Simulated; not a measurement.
# What PBE and CCSD(T) cost for BGeSi2H9

BGeSi2H9 (SMILES [SiH3][SiH2][BH][GeH3]) has 13 atoms, and is taken here as neutral and with spin multiplicity 1. A run at the CCSD(T)/def2-TZVPP level (289 basis functions) finished in 5.5 min, on 4 threads of an Arm Neoverse V1. Every run below took under ten minutes.

Neighbour distances include: B–Ge 2.06 Å, Si–Si 2.36 Å, B–Si 1.97 Å, Ge–H 1.54 Å. Single points, computed with an electronic-structure code. Hardware for each run: 4 threads of an Arm Neoverse V1.

| Method | Basis | Energy (hartree) | Correlation energy (hartree) | HOMO–LUMO gap (eV) | Dipole (D) | Wall time | Notes |
| --- | --- | --- | --- | --- | --- | --- | --- |
| PBE-D4 | def2-TZVPP (289 functions) | −2685.55274 | – | 3.00 | 0.56 | 3.8 s | also forces |
| r²SCAN-D4 | def2-TZVPP (289 functions) | −2686.14005 | – | 3.46 | 0.57 | 7.0 s | also forces |
| B3LYP-D4 | def2-TZVPP (289 functions) | −2686.34419 | – | 4.61 | 0.61 | 8.5 s | also forces |
| PBE0-D4 | def2-TZVPP (289 functions) | −2685.68061 | – | 4.95 | – | 5.5 s |  |
| ωB97X-V | def2-TZVPP (289 functions) | −2685.93749 | – | 9.29 | – | 14 s |  |
| B2PLYP | def2-TZVPP (289 functions) | −2685.56955 | – | – | – | 9.5 s | 20 frozen orbitals |
| MP2 | def2-QZVPP (556 functions) | −2684.10519 | −0.90924 | – | – | 48 s | 20 frozen orbitals |
| CCSD(T) | def2-TZVPP (289 functions) | −2683.85201 | −0.71698 | – | – | 5.5 min | 20 frozen orbitals |

On like hardware and at like settings, r²SCAN-D4/def2-TZVPP took about 1.9 times as long as PBE-D4/def2-TZVPP, and B3LYP-D4/def2-TZVPP about 2.3 times. No ratio to PBE-D4/def2-TZVPP is drawn for the other higher levels, since the runs differ in settings.

The CCSD(T)/def2-TZVPP run was launched with `dft run in.yaml --threads 4 --pin off --events-out ev --progress --plain --max-ram 10444MiB`.

Times are wall-clock times, each measured once on a host shared with other jobs, which makes it rough. The program was a development build of December 2026, and later builds may differ in speed. Unless noted, its times include a search for a lower state from other starts. Results belong to these settings; their convergence is not shown here.
